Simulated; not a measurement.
# Timings for CH10NPSi2: r²SCAN, CCSD(T) and more

CH10NPSi2 (SMILES C[SiH2]P[SiH2]N) has 15 atoms, and is taken here as neutral and with spin multiplicity 1. A run at the CCSD(T)/def2-SVP level (132 basis functions) needed 16 s, on 2 threads of an Intel Xeon at 2.7 GHz. Every run below took under a minute.

Neighbour distances include: Si–P 2.27 to 2.28 Å, Si–N 1.74 Å, Si–C 1.88 Å, P–H 1.43 Å. Single points, computed with an electronic-structure code. Each one ran with 2 threads of an Intel Xeon at 2.7 GHz.
- MP2 (def2-TZVPP, 328 functions; 17 frozen orbitals): 14 s; energy −1017.67512 hartree, correlation energy −0.80686 hartree
- CCSD(T) (def2-SVP, 132 functions; 17 frozen orbitals): 16 s; energy −1017.17069 hartree, correlation energy −0.74118 hartree

No ratio is drawn from the two times, since the runs differ in settings.

Another geometry was used too. Neighbour distances include: Si–P 2.23 to 2.24 Å, Si–N 1.72 Å, Si–C 1.90 Å, P–H 1.38 Å. Single point, run with an electronic-structure code. Settings: def2-SVP (132 functions); no search from other starts. r²SCAN-D4 took 2.4 s on 2 threads of an Intel Xeon at 2.7 GHz. Result: energy −1018.75667 hartree.

The CCSD(T)/def2-SVP run was launched with `dft run input.yaml --threads 2 --pin off --max-ram 5220MiB --events-out events.jsonl --progress --plain --runs-dir runs`.

Times are wall-clock times, each measured once on a host shared with other jobs, which makes it rough. The program was a development build of December 2026, and later builds may differ in speed. Unless noted, its times include a search for a lower state from other starts. Results belong to these settings; their convergence is not shown here.
